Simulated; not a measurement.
How long does CCSD(T) take for C3H6OS?

C3H6OS (SMILES CCC(=O)S) has 11 atoms, and is taken here as neutral and with spin multiplicity 1. A run at the CCSD(T)/def2-TZVPP level (250 basis functions) finished in 2.4 min, on 4 threads of an Arm Neoverse V2. Every run below took under five minutes.

Neighbour distances include: C–S 1.79 Å, C–O 1.20 Å, C–C 1.51 Å, S–H 1.34 Å. Single points, computed with an electronic-structure code. Hardware for each run: 4 threads of an Arm Neoverse V2.

Method     Basis                       Energy (hartree)  Correlation energy (hartree)  HOMO–LUMO gap (eV)  Dipole (D)  Wall time  Notes
PBE-D4     def2-TZVPP (250 functions)  −591.04528        –                             4.50                1.64        2.1 s      also forces
r²SCAN-D4  def2-TZVPP (250 functions)  −591.31198        –                             5.02                1.70        4.3 s      also forces
PBE0-D4    def2-TZVPP (250 functions)  −591.08777        –                             7.07                –           2.6 s
ωB97M-V    def2-TZVPP (250 functions)  −591.33894        –                             11.62               1.77        10 s       also forces
ωB97X-V    def2-TZVPP (250 functions)  −591.32385        –                             11.78               –           6.5 s
B2PLYP     def2-TZVPP (250 functions)  −591.15885        –                             –                   –           5.0 s      9 frozen orbitals
MP2        def2-QZVPP (478 functions)  −590.58500        −0.97913                      –                   –           23 s       9 frozen orbitals
CCSD(T)    def2-TZVPP (250 functions)  −590.58193        −0.99602                      –                   –           2.4 min    9 frozen orbitals

With matching settings and hardware, r²SCAN-D4/def2-TZVPP took about 2.0 times as long as PBE-D4/def2-TZVPP, and ωB97M-V/def2-TZVPP about 4.7 times. No ratio to PBE-D4/def2-TZVPP is drawn for the other higher levels, since the runs differ in settings.

The CCSD(T)/def2-TZVPP run was launched with:
    dft run in.yaml --threads 4 --pin off --events-out ev --progress --plain --max-ram 10444MiB

Times are wall-clock times, each measured once on a host shared with other jobs, which makes it rough. The program was a development build of December 2026, and later builds may differ in speed. Unless noted, its times include a search for a lower state from other starts. The results hold for the settings shown, and need not be converged.
